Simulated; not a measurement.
# C3HS: results and run times by method

C3HS (SMILES [CH-]=C=C=S) has 5 atoms, and is taken here with a charge of −1 and with spin multiplicity 1. A run at the PBE0/def2-TZVPD level (166 basis functions) finished in 5.7 s, on 1 thread of an Intel Xeon at 2.5 GHz (Skylake/Cascade Lake).

Neighbour distances: C–S 1.63 Å, C–C 1.26 to 1.31 Å, C–H 1.10 Å. Single points, run with an electronic-structure code. Each run used 1 thread of an Intel Xeon at 2.5 GHz (Skylake/Cascade Lake).
- r²SCAN-D4 (def2-SVPD, 95 functions; no search from other starts): 9.8 s; energy −512.72541 hartree
- HF (STO-3G, 25 functions): 2.1 s; energy −505.63132 hartree

No ratio is drawn from the two times, since the runs differ in settings. A busy host probably lengthened the runs of r²SCAN-D4/def2-SVPD and HF/STO-3G.

Another geometry was used too. Neighbour distances: C–S 1.56 Å, C–C 1.24 to 1.31 Å, C–H 1.07 Å. Single point, run with an electronic-structure code. Settings: def2-TZVPD (166 functions); no search from other starts. PBE0 took 5.7 s on 1 thread of an Intel Xeon at 2.5 GHz (Skylake/Cascade Lake). Result: energy −512.77243 hartree.

The PBE0/def2-TZVPD run was launched with `dft run input.yaml --threads 1 --pin off --max-ram 2610MiB --events-out events.jsonl --progress --plain --runs-dir runs`.

Each time is the wall time of a single run on a host shared with other jobs, which makes it rough. The times of the program are those of a development build of December 2026. Unless noted, its times include a search for a lower state from other starts. The results hold for the settings shown, and need not be converged.
